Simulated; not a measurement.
Mg2Br3 at 8 levels of theory: results, times and hardware

Mg2Br3 has 5 atoms, and is taken here as neutral and with spin multiplicity 2. A run at the CCSD(T)/def2-SVP level (132 basis functions) needed 2.2 min, on 4 threads of an Arm Neoverse V1, building on an earlier run. Every run below took under five minutes.

Neighbour distances: Mg–Br 2.46 to 2.85 Å, Mg–Mg 2.97 Å. Single points, run with an electronic-structure code. Settings: unrestricted; no search from other starts; started from an earlier run. Each run used 4 threads of an Arm Neoverse V1.

Method     Basis                      Energy (hartree)  Correlation energy (hartree)  Dipole (D)  Wall time  Notes
PBE-D4     def2-TZVP (208 functions)  −8121.45464       –                             2.30        7.0 s      also forces
r²SCAN-D4  def2-TZVP (208 functions)  −8122.77226       –                             –           17 s
HF         def2-TZVP (208 functions)  −8116.72748       –                             –           7.0 s
LC-ωPBE    def2-TZVP (208 functions)  −8121.64148       –                             –           9.0 s
PBE0-D4    def2-TZVP (208 functions)  −8121.76476       –                             –           13 s
ωB97M-V    def2-TZVP (208 functions)  −8122.41002       –                             –           31 s
MP2        def2-TZVP (208 functions)  −8117.93011       −1.20263                      –           9.5 s      29 frozen orbitals
CCSD(T)    def2-SVP (132 functions)   −8116.41498       −0.77650                      –           2.2 min    29 frozen orbitals

No ratio to PBE-D4/def2-TZVP is drawn for the higher levels, since the runs differ in settings.

The CCSD(T)/def2-SVP run was launched with:
    dft run in.yaml --threads 4 --pin off --events-out ev --progress --plain --max-ram 4787MiB

Times are wall-clock times, each measured once on a shared host, where other jobs can slow it. The times of the program are those of a development build of December 2026. Results belong to these settings; their convergence is not shown here.
